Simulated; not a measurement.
# What BLYP and CCSD(T) cost for C3H8F3HfN

C3H8F3HfN has 16 atoms, and is taken here as neutral and with spin multiplicity 1. A run at the CCSD(T)/def2-TZVPP level (385 basis functions) took 23 s, on one NVIDIA H100 GPU and 2 threads of an AMD EPYC 7R13 (Zen 3). Every run below took under a minute.

Neighbour distances include: Hf–F 1.91 to 1.92 Å, Hf–N 2.01 Å, Hf–C 2.96 to 3.12 Å, C–N 1.45 Å. Single points, run with an electronic-structure code. Settings: core potential. Each one ran with one NVIDIA H100 GPU and 2 threads of an AMD EPYC 7R13 (Zen 3).

| Method | Basis | Energy (hartree) | Correlation energy (hartree) | HOMO–LUMO gap (eV) | Dipole (D) | Wall time | Notes |
| --- | --- | --- | --- | --- | --- | --- | --- |
| BLYP-D4 | def2-TZVPP (385 functions) | −521.84488 | – | 4.46 | – | 3.7 s |  |
| revPBE-D4 | def2-TZVPP (385 functions) | −521.86785 | – | 4.54 | – | 3.4 s |  |
| B97M-V | def2-TZVPP (385 functions) | −521.83659 | – | 5.00 | – | 6.5 s |  |
| r²SCAN-D4 | def2-TZVPP (385 functions) | −521.74588 | – | 4.98 | 2.81 | 4.5 s | also forces |
| HSE06-D4 | def2-TZVPP (385 functions) | −521.41723 | – | 5.89 | – | 3.1 s |  |
| PBE0-D4 | def2-TZVPP (385 functions) | −521.44149 | – | 6.64 | – | 2.9 s |  |
| r²SCANh-D4 | def2-TZVPP (385 functions) | −521.70226 | – | 5.81 | – | 3.3 s |  |
| PBE-QIDH | def2-TZVPP (385 functions) | −521.29657 | – | – | – | 4.9 s | 7 frozen orbitals |
| MP2 | def2-QZVPP (720 functions) | −521.01501 | −1.98320 | – | – | 5.5 s | 7 frozen orbitals |
| RPA@PBE | def2-TZVPP (385 functions) | −521.69585 | −2.80181 | – | – | 8.5 s | 7 frozen orbitals |
| CCSD(T) | def2-TZVPP (385 functions) | −520.91795 | −1.90889 | – | – | 23 s | 7 frozen orbitals |

No ratio to BLYP-D4/def2-TZVPP is drawn for the higher levels, because of different settings or a GPU on a shared host.

The CCSD(T)/def2-TZVPP run was launched with `dft run in.yaml --threads 2 --pin off --events-out ev --progress --plain --max-ram 22528MiB --backend cuda --devices 0, --max-vram 18GiB`.

Times are wall-clock times, each measured once on a host shared with other jobs, which makes it rough. Other jobs may have used the GPU too. The program was a development build of December 2026, and later builds may differ in speed. Unless noted, its times include a search for a lower state from other starts. The results hold for the settings shown, and need not be converged.
